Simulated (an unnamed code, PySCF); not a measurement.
# Timings for GaOCl2: PBE, RPA@PBE0 and more

GaOCl2 has 4 atoms, and is taken here with a charge of +1 and with spin multiplicity 1. A run at the RPA@PBE0/aug-cc-pVDZ level (113 basis functions) needed 68 s in the unnamed code, on 1 thread of an Arm Neoverse V2.

Neighbour distances: Ga–Cl 2.11 Å, Ga–O 1.79 Å. Single points, computed with the unnamed code. Settings: aug-cc-pVDZ (113 functions). Each one ran with 1 thread of an Arm Neoverse V2.

| Method | Energy (hartree) | Correlation energy (hartree) | HOMO–LUMO gap (eV) | Wall time | Notes |
| --- | --- | --- | --- | --- | --- |
| PBE | −2919.32770 | – | – | 33 s |  |
| SVWN5 | −2913.55114 | – | – | 20 s |  |
| r²SCAN | −2919.94702 | – | – | 94 s |  |
| HF | −2916.69155 | – | 7.28 | 17 s |  |
| B3LYP | −2920.11813 | – | 1.19 | 35 s |  |
| HSE06 | −2919.38485 | – | 0.73 | 42 s |  |
| PBE0 | −2919.40149 | – | 1.45 | 30 s |  |
| B2PLYP | −2919.29490 | – | – | 69 s | 20 frozen orbitals |
| MP2 | −2917.18572 | −0.49417 | – | 27 s | 20 frozen orbitals |
| RPA@PBE0 | −2917.47039 | −0.86945 | – | 68 s | 20 frozen orbitals |

No ratio to PBE is drawn for the higher levels, because of different settings or searches for a lower state.

The geometry is the same as above. Single points, computed with PySCF 2.14.0. Settings: aug-cc-pVDZ (113 functions).

| Method | Energy (hartree) | HOMO–LUMO gap (eV) | Notes |
| --- | --- | --- | --- |
| B3LYP | −2920.11813 | 1.19 |  |
| B2PLYP | −2919.29490 | – | 20 frozen orbitals |

The RPA@PBE0 run was launched with `dft run job.yaml --threads 1 --pin off --max-ram 3480MiB --events-out events.jsonl --progress --plain --runs-dir runs`.

Each time is the wall time of a single run on a shared host, where other jobs can slow it. The times of the unnamed code are those of a development build of December 2026. Unless noted, its times include a search for a lower state from other starts. The results hold for the settings shown, and need not be converged.
